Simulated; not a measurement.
# What PBE and r²SCAN cost for KMgCl3

The system is a crystal of composition KMgCl3. A run at the r²SCAN level (20 atoms, 4×3×4 k mesh) took 3.1 min, on 1 thread of an Arm Neoverse V1.

Cell: 20 atoms, space group Pnma, edges of 6.998, 9.916 and 6.956 Å, angles of 90°, 24.14 Å³ per atom. Single points with forces, stress, populations and field gradients, computed with an electronic-structure code. Settings: a 4×3×4 k mesh; no spin polarisation. Each one ran with 1 thread of an Arm Neoverse V1.

| Method | Basis | Gap (eV) | Pressure (GPa) | Largest force (eV/Å) | Wall time |
| --- | --- | --- | --- | --- | --- |
| PBE | PAW, 420 eV | 4.67 | 1.2 | 0.033 | 86 s |
| r²SCAN | PAW, 500 eV | 5.55 | 0.0 | 0.023 | 3.1 min |

No cost ratio is given, since the runs differ in settings.

The r²SCAN run was launched with `dft run input.yaml --threads 1 --pin off --max-ram 2560MiB --backend cpu --events-out ev --progress --plain --runs-dir out`.

Times are wall-clock times, each measured once on a shared host, where other jobs can slow it. The times of the program are those of a development build of December 2026. Gaps are read on the k mesh, which can miss the band edges. Results belong to these settings; their convergence is not shown here.
